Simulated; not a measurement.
# What PBE and CCSD(T) cost for GeH3F

GeH3F has 5 atoms, and is taken here as neutral and with spin multiplicity 1. A run at the CCSD(T)/def2-TZVPP level (121 basis functions) needed 9.0 s, on 2 threads of an Arm Neoverse V2. Every run below took under ten seconds.

Neighbour distances: Ge–H 1.60 Å, F–H 0.93 Å. No bond of normal length joins GeH2 and HF, which come within 2.39 Å. Single points, computed with an electronic-structure code. Hardware for each run: 2 threads of an Arm Neoverse V2.

| Method | Basis | Energy (hartree) | Correlation energy (hartree) | HOMO–LUMO gap (eV) | Wall time | Notes |
| --- | --- | --- | --- | --- | --- | --- |
| LDA | def2-TZVPP (121 functions) | −2174.81422 | – | – | 0.50 s |  |
| PBE-D4 | def2-TZVPP (121 functions) | −2178.23052 | – | – | 0.80 s |  |
| B97M-V | def2-TZVPP (121 functions) | −2178.21796 | – | – | 3.3 s |  |
| r²SCAN-D4 | def2-TZVPP (121 functions) | −2178.58805 | – | – | 1.8 s |  |
| HF | STO-3G (26 functions) | −2151.41378 | – | – | 0.10 s |  |
| B3LYP-D4 | def2-TZVPP (121 functions) | −2178.70274 | – | – | 1.1 s |  |
| PBE0-D4 | def2-TZVPP (121 functions) | −2178.28313 | – | 4.59 | 1.1 s |  |
| ωB97M-V | def2-TZVPP (121 functions) | −2178.49410 | – | – | 3.4 s |  |
| B2PLYP | def2-TZVPP (121 functions) | −2178.21920 | – | – | 1.9 s | 10 frozen orbitals |
| MP2 | def2-QZVPP (236 functions) | −2177.39887 | −0.80607 | – | 5.5 s | 10 frozen orbitals |
| RPA@PBE | def2-TZVPP (121 functions) | −2177.32307 | −0.81611 | – | 1.6 s | 10 frozen orbitals |
| CCSD(T) | def2-TZVPP (121 functions) | −2177.09374 | −0.54793 | – | 9.0 s | 10 frozen orbitals |

With matching settings and hardware, B2PLYP/def2-TZVPP took about 0.57 times as long as B97M-V/def2-TZVPP, RPA@PBE/def2-TZVPP about 0.49 times and CCSD(T)/def2-TZVPP about 2.8 times. A ratio under one can come from fewer iterations or a quieter host. No ratio to B97M-V/def2-TZVPP is drawn for MP2/def2-QZVPP, since the runs differ in settings.

The CCSD(T)/def2-TZVPP run was launched with `dft run in.yaml --threads 2 --pin off --events-out ev --progress --plain --max-ram 4352MiB`.

Times are wall-clock times, each measured once on a shared host, where other jobs can slow it. The times of the program are those of a development build of December 2026. Unless noted, its times include a search for a lower state from other starts. Results belong to these settings; their convergence is not shown here.
